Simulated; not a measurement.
# Sn2Se3 at 8 levels of theory: results, times and hardware

Sn2Se3 has 5 atoms, and is taken here as neutral and with spin multiplicity 1. A run at the CCSD(T)/def2-SVP level (148 basis functions) needed 63 s, on 4 threads of an Arm Neoverse V1, building on an earlier run.

Neighbour distances: Sn–Se 2.50 to 2.80 Å, Se–Se 2.38 Å. Single points, computed with an electronic-structure code. Settings: no search from other starts; core potential; started from an earlier run. Each run used 4 threads of an Arm Neoverse V1.

| Method | Basis | Energy (hartree) | Correlation energy (hartree) | HOMO–LUMO gap (eV) | Dipole (D) | Wall time | Notes |
| --- | --- | --- | --- | --- | --- | --- | --- |
| PBE-D4 | def2-TZVP (244 functions) | −7632.41226 | – | 1.65 | 1.73 | 6.0 s | also forces |
| r²SCAN-D4 | def2-TZVP (244 functions) | −7633.59949 | – | 1.89 | – | 11 s |  |
| HF | def2-TZVP (244 functions) | −7626.41564 | – | 7.90 | – | 13 s |  |
| BHLYP-D4 | def2-TZVP (244 functions) | −7633.30347 | – | 4.74 | – | 13 s |  |
| HSE06-D4 | def2-TZVP (244 functions) | −7632.64952 | – | 2.50 | – | 12 s |  |
| PBE0-D4 | def2-TZVP (244 functions) | −7632.64165 | – | 3.23 | – | 14 s |  |
| MP2 | def2-TZVP (244 functions) | −7627.83212 | −1.41642 | – | – | 12 s | 35 frozen orbitals |
| CCSD(T) | def2-SVP (148 functions) | −7626.42784 | −0.92248 | – | – | 63 s | 35 frozen orbitals |

No ratio to PBE-D4/def2-TZVP is drawn for the higher levels, since the runs differ in settings.

The CCSD(T)/def2-SVP run was launched with `dft run in.yaml --threads 4 --pin off --events-out ev --progress --plain --max-ram 4787MiB`.

Times are wall-clock times, each measured once on a shared host, where other jobs can slow it. The program was a development build of December 2026, and later builds may differ in speed. Results belong to these settings; their convergence is not shown here.
